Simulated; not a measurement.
How long does CCSD(T) take for BSiNH5OF?

BSiNH5OF (SMILES OB(F)N[SiH3]) has 10 atoms, and is taken here as neutral and with spin multiplicity 1. A run at the CCSD(T)/def2-TZVPP level (236 basis functions) needed 78 s, on 4 threads of an AMD EPYC 7B13 (Zen 3). Every run below took under five minutes.

Neighbour distances include: Si–N 1.74 Å, B–F 1.34 Å, B–O 1.36 Å, B–N 1.41 Å. Single points, run with an electronic-structure code. Each run used 4 threads of an AMD EPYC 7B13 (Zen 3).

Method     Basis                       Energy (hartree)  Correlation energy (hartree)  HOMO–LUMO gap (eV)  Dipole (D)  Wall time  Notes
LDA        def2-TZVPP (236 functions)  −544.39043        –                             5.97                –           0.90 s
BLYP-D4    def2-TZVPP (236 functions)  −547.43221        –                             5.96                –           1.4 s
B97M-V     def2-TZVPP (236 functions)  −547.34422        –                             6.61                –           4.4 s
r²SCAN-D4  def2-TZVPP (236 functions)  −547.32501        –                             6.88                0.40        2.8 s      also forces
HSE06-D4   def2-TZVPP (236 functions)  −547.06174        –                             7.49                –           2.3 s
LC-ωPBE    def2-TZVPP (236 functions)  −547.23278        –                             13.13               –           1.9 s
PBE0-D4    def2-TZVPP (236 functions)  −547.08077        –                             8.26                –           1.8 s
B2PLYP     def2-TZVPP (236 functions)  −547.18872        –                             –                   –           3.5 s      9 frozen orbitals
MP2        def2-QZVPP (448 functions)  −546.61366        −0.98985                      –                   –           14 s       9 frozen orbitals
RPA@PBE    def2-TZVPP (236 functions)  −547.00652        −1.46505                      –                   –           3.7 s      9 frozen orbitals
CCSD(T)    def2-TZVPP (236 functions)  −546.58083        −0.97827                      –                   –           78 s       9 frozen orbitals

With matching settings and hardware, B2PLYP/def2-TZVPP took about 2.5 times as long as BLYP-D4/def2-TZVPP, RPA@PBE/def2-TZVPP about 2.7 times and CCSD(T)/def2-TZVPP about 57 times. No ratio to BLYP-D4/def2-TZVPP is drawn for r²SCAN-D4/def2-TZVPP or MP2/def2-QZVPP, since the runs differ in settings.

The CCSD(T)/def2-TZVPP run was launched with:
    dft run in.yaml --threads 4 --pin off --events-out ev --progress --plain --max-ram 10444MiB

Each time is the wall time of a single run on a shared host, where other jobs can slow it. The program was a development build of December 2026, and later builds may differ in speed. Unless noted, its times include a search for a lower state from other starts. The results hold for the settings shown, and need not be converged.
